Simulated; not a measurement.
# Timings for LuNiAl2: PBE, r²SCAN and more

The system is a crystal of composition LuNiAl2. A relaxation of cell and atoms at the r²SCAN level (8 atoms, 8×8×6 k mesh) took 46 s, on 8 threads of an Intel Xeon 6975P-C (Granite Rapids). Every run below took under five minutes.

Starting cell: 8 atoms, space group Cmcm, edges of 5.318, 5.318 and 6.827 Å, angles of 90°, 90° and 135.5°, 16.93 Å³ per atom. Relaxations of cell and atoms, computed with an electronic-structure code. Settings: an 8×8×6 k mesh; no spin polarisation.
- PBE (plane waves to 420 eV with PAW; also fields on a grid): 65 s on 8 threads of an Arm Neoverse V1; relaxed volume 17.08 Å³/atom, no gap
- PBEsol (plane waves to 420 eV with PAW; also fields on a grid): 28 s on 8 threads of an Intel Xeon 6975P-C (Granite Rapids); relaxed volume 16.51 Å³/atom, no gap
- r²SCAN (plane waves to 500 eV with PAW): 46 s on 8 threads of an Intel Xeon 6975P-C (Granite Rapids); relaxed volume 16.74 Å³/atom, no gap

No ratio to PBE is drawn for r²SCAN, since the runs differ in hardware and settings.

The r²SCAN run was launched with `dft run input.yaml --threads 8 --pin off --max-ram 14336MiB --backend cpu --events-out ev --progress --plain --runs-dir out`.

Each time is the wall time of a single run on a shared host, where other jobs can slow it. The program was a development build of December 2026, and later builds may differ in speed. Results belong to these settings; their convergence is not shown here.
